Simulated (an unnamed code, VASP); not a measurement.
# Ga4BiAs3: results and run times by method

The system is a crystal of composition Ga4BiAs3. A run at the HSE06 level (8 atoms, 4×2×2 k mesh) finished in 8.9 min in the unnamed code, on 4 threads of an AMD EPYC (Zen 3).

Cell: 8 atoms, space group Amm2, edges of 4.126, 7.164 and 7.164 Å, angles of 70.5°, 90° and 90°, 24.95 Å³ per atom. Single points with forces, stress and bands on a path, computed with the unnamed code. Settings: no spin polarisation. Each run used 4 threads of an AMD EPYC (Zen 3).

| Method | Basis | k mesh | Gap (eV) | Pressure (GPa) | Largest force (eV/Å) | Wall time | Notes |
| --- | --- | --- | --- | --- | --- | --- | --- |
| PBE | PAW, 420 eV | 6×4×4 | none | 2.4 | 0.059 | 63 s |  |
| r²SCAN | PAW, 500 eV | 6×4×4 | 0.22 | 0.0 | 0.005 | 59 s |  |
| HSE06 | PAW, 420 eV | 4×2×2 | 0.21 | 0.7 | 0.346 | 8.9 min | also fields on a grid |

No ratio to PBE is drawn for r²SCAN or HSE06, since the runs differ in settings.

Starting cell: 8 atoms, space group Amm2, edges of 4.112, 7.153 and 7.153 Å, angles of 70.6°, 90° and 90°, 24.81 Å³ per atom. Relaxation of cell and atoms, run with VASP 6.6.1. Settings: plane waves to 550 eV with PAW (As, Bi_d, Ga_d); a 6×4×4 k mesh; no spin polarisation; r²SCAN+rVV10. Result: relaxed volume 24.67 Å³/atom, gap 0.22 eV.

r²SCAN+rVV10 includes a first relaxation with PBE.

The HSE06 run was launched with `dft run input.yaml --threads 4 --pin off --max-ram 5529MiB --backend cpu --events-out ev --progress --plain --runs-dir out`.

Each time is the wall time of a single run on a shared host, where other jobs can slow it. The unnamed code was a development build of December 2026, and later builds may differ in speed. Gaps are read on the k mesh, which can miss the band edges. Results belong to these settings; their convergence is not shown here.
